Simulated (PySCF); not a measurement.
# The cost of calculations on C4H14AsB

C4H14AsB has 20 atoms, and is taken here as neutral and with spin multiplicity 1. An NMR calculation at the PBE0/pcSseg-1 level (196 basis functions) needed 33 s in PySCF, on 1 thread of an Arm Neoverse V1. Every run below took under five minutes.

Neighbour distances include: C–C 1.52 to 1.54 Å, B–C 1.57 to 1.58 Å, As–H 1.49 to 1.50 Å, C–H 1.09 to 1.10 Å. No bond of normal length joins C4H11B and AsH3, which come within 2.85 Å. NMR calculations, run with PySCF 2.14.0 (with in-house routines). Settings: density fitting. Hardware for each run: 1 thread of an Arm Neoverse V1.
- BP86 (pcSseg-1, 196 functions; also field gradients): 32 s; mean C shielding 155.8 ppm, mean H shielding 29.74 ppm, HOMO–LUMO gap 5.13 eV
- CAM-B3LYP (ANO-RCC-VDZP, 167 functions; also fields on a grid): 90 s; mean C shielding 165.7 ppm, mean H shielding 29.98 ppm, HOMO–LUMO gap 9.86 eV
- PBE0 (pcSseg-1, 196 functions; also field gradients): 33 s; mean C shielding 162.1 ppm, mean H shielding 29.80 ppm, HOMO–LUMO gap 7.25 eV

No ratio to BP86/pcSseg-1 is drawn for CAM-B3LYP/ANO-RCC-VDZP or PBE0/pcSseg-1, since the runs differ in settings.

Times are wall-clock times, each measured once on a host shared with other jobs, which makes it rough. Results belong to these settings; their convergence is not shown here.
